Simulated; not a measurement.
# ZnSi17N24: results and run times by method

The system is a supercell of composition ZnSi17N24. A run at the HSE06 level (42 atoms, 1×1×1 shifted k mesh) took 34 s, on one NVIDIA H100 GPU and 2 threads of an AMD EPYC 7R13 (Zen 3).

Cell: 42 atoms, edges of 7.625, 7.625 and 8.731 Å, angles of 90°, 90° and 120°, 10.47 Å³ per atom. Single points with forces, populations and analysis of states, computed with an electronic-structure code. Settings: a 1×1×1 shifted k mesh; no spin polarisation; symmetry off. Each run used one NVIDIA H100 GPU and 2 threads of an AMD EPYC 7R13 (Zen 3).
- r²SCAN (plane waves to 500 eV with PAW): 11 s; gap 0.08 eV, largest force 0.268 eV/Å
- HSE06 (plane waves to 420 eV with PAW): 34 s; gap 0.55 eV, largest force 0.288 eV/Å

No cost ratio is given, since the runs differ in settings. At one k point in this cell, the results of HSE06 may be off.

The HSE06 run was launched with `dft run in.yaml --threads 2 --pin off --max-ram 30400MiB --runs-dir r --events-out ev --progress --plain --backend cuda --devices 0, --max-vram 18GiB`.

Times are wall-clock times, each measured once on a host shared with other jobs, which makes it rough. Other jobs may have used the GPU too. The program was a development build of December 2026, and later builds may differ in speed. Gaps lie between the cell's highest filled and lowest empty level on the k mesh. The 1×1×1 mesh is coarse, and a denser one would cost more. The results hold for the settings shown, and need not be converged.
